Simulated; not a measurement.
# Timings for Zr8HO16: PBE, HSE06 and more

The system is a supercell of composition Zr8HO16. A run at the HSE06 level (25 atoms, 1×1×1 shifted k mesh) finished in 69 s, on one NVIDIA H100 GPU and 2 threads of an AMD EPYC 7R13 (Zen 3), building on an earlier run. Every run below took under five minutes.

Cell: 25 atoms, edges of 7.357 Å, angles of 121°, 121° and 88.2°, 11.08 Å³ per atom. Single points with forces, computed with an electronic-structure code. Settings: a 1×1×1 shifted k mesh; spin-polarised; total moment held. Each run used one NVIDIA H100 GPU and 2 threads of an AMD EPYC 7R13 (Zen 3).

| Method | Basis | Gap (eV) | Largest force (eV/Å) | Net moment (μB) | Wall time | Notes |
| --- | --- | --- | --- | --- | --- | --- |
| PBE | PAW, 550 eV | 1.74 | 0.020 | 1.00 | 19 s |  |
| r²SCAN | PAW, 500 eV | 2.61 | 0.082 | 1.00 | 12 s |  |
| HSE06 | PAW, 420 eV | 3.40 | 0.143 | 1.00 | 69 s | started from an earlier run; also populations, field gradients and analysis of states |

No ratio to PBE is drawn for r²SCAN or HSE06, since the runs differ in settings.

Each time is the wall time of a single run on a shared host, where other jobs can slow it. Other jobs may have used the GPU too. The times of the program are those of a development build of December 2026. With spin, its times can include a search for a lower state. Gaps lie between the cell's highest filled and lowest empty level on the k mesh. The 1×1×1 mesh is coarse, and a denser one would cost more. The results hold for the settings shown, and need not be converged.
